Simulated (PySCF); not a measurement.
# CH4BNO2: results and run times by method

CH4BNO2 (SMILES NB(O)C=O) has 9 atoms, and is taken here as neutral and with spin multiplicity 1. A run at the CCSD/pcseg-1 level (90 basis functions) needed 25 s in PySCF, on 1 thread of an Arm Neoverse V2. Every run below took under a minute.

Neighbour distances include: C–O 1.21 Å, B–O 1.37 Å, B–N 1.39 Å, B–C 1.61 Å. Single points, computed with PySCF 2.14.0. Each run used 1 thread of an Arm Neoverse V2.

| Method | Basis | Energy (hartree) | Correlation energy (hartree) | HOMO–LUMO gap (eV) | Dipole (D) | Wall time | Notes |
| --- | --- | --- | --- | --- | --- | --- | --- |
| HF | def2-SVP (90 functions) | −268.93995 | – | 13.83 | 3.95 | 4.8 s | also forces |
| B3LYP | 6-31G* (83 functions) | −270.63407 | – | 5.07 | 3.81 | 26 s | Cartesian functions; also forces |
| PBE0 | def2-SVP (90 functions) | −270.13843 | – | 5.51 | 3.81 | 26 s | also forces |
| CCSD | pcseg-1 (90 functions) | −269.84739 | −0.77083 | – | – | 25 s | 5 frozen orbitals |

At the same numerical settings on the same kind of machine, PBE0/def2-SVP took about 5.5 times as long as HF/def2-SVP. No ratio to HF/def2-SVP is drawn for B3LYP/6-31G* or CCSD/pcseg-1, since the runs differ in settings.

The CCSD/pcseg-1 run was launched with `OMP_NUM_THREADS=1 python job.py`.

Each time is the wall time of a single run on a host shared with other jobs, which makes it rough. Results belong to these settings; their convergence is not shown here.
